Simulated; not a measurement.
# Timings for SnH3SF: PBE, CCSD(T) and more

SnH3SF has 6 atoms, and is taken here with a charge of +1 and with spin multiplicity 2. A run at the CCSD(T)/def2-TZVPP level (165 basis functions) took 16 s, on one NVIDIA H100 GPU and 2 threads of an AMD EPYC 7R13 (Zen 3). Every run below took under a minute.

Neighbour distances: Sn–S 2.38 Å, Sn–F 1.92 Å, Sn–H 1.70 Å, S–H 1.34 Å. Single points, computed with an electronic-structure code. Settings: unrestricted; core potential.

| Method | Basis | Energy (hartree) | Correlation energy (hartree) | Wall time | Hardware | Notes |
| --- | --- | --- | --- | --- | --- | --- |
| PBE-D4 | def2-TZVPP (165 functions) | −713.60420 | – | 5.5 s | 2 threads, AMD EPYC 7R13 (Zen 3) |  |
| r²SCAN-D4 | def2-TZVPP (165 functions) | −713.88520 | – | 9.0 s | 2 threads, AMD EPYC 7R13 (Zen 3) |  |
| B3LYP-D4 | def2-TZVPP (165 functions) | −713.96913 | – | 6.5 s | 2 threads, AMD EPYC 7R13 (Zen 3) |  |
| PBE0-D4 | def2-TZVPP (165 functions) | −713.64198 | – | 5.5 s | 2 threads, AMD EPYC 7R13 (Zen 3) |  |
| ωB97M-V | def2-TZVPP (165 functions) | −713.76451 | – | 13 s | 2 threads, AMD EPYC 7R13 (Zen 3) |  |
| B2PLYP | def2-TZVPP (165 functions) | −713.47856 | – | 9.0 s | 2 threads, AMD EPYC 7R13 (Zen 3) | 10 frozen orbitals |
| MP2 | def2-QZVPP (299 functions) | −712.82472 | −0.96735 | 6.5 s | 1 × NVIDIA H100 + 2 threads, AMD EPYC 7R13 (Zen 3) | 10 frozen orbitals |
| CCSD(T) | def2-TZVPP (165 functions) | −712.60439 | −0.76660 | 16 s | 1 × NVIDIA H100 + 2 threads, AMD EPYC 7R13 (Zen 3) | 10 frozen orbitals |

No ratio to PBE-D4/def2-TZVPP is drawn for the higher levels, because of different hardware or settings or searches for a lower state.

The CCSD(T)/def2-TZVPP run was launched with `dft run in.yaml --threads 2 --pin off --events-out ev --progress --plain --max-ram 22528MiB --backend cuda --devices 0, --max-vram 18GiB`.

Times are wall-clock times, each measured once on a shared host, where other jobs can slow it. Other jobs may have used the GPU too. The times of the program are those of a development build of December 2026. Unless noted, its times include a search for a lower state from other starts. Results belong to these settings; their convergence is not shown here.
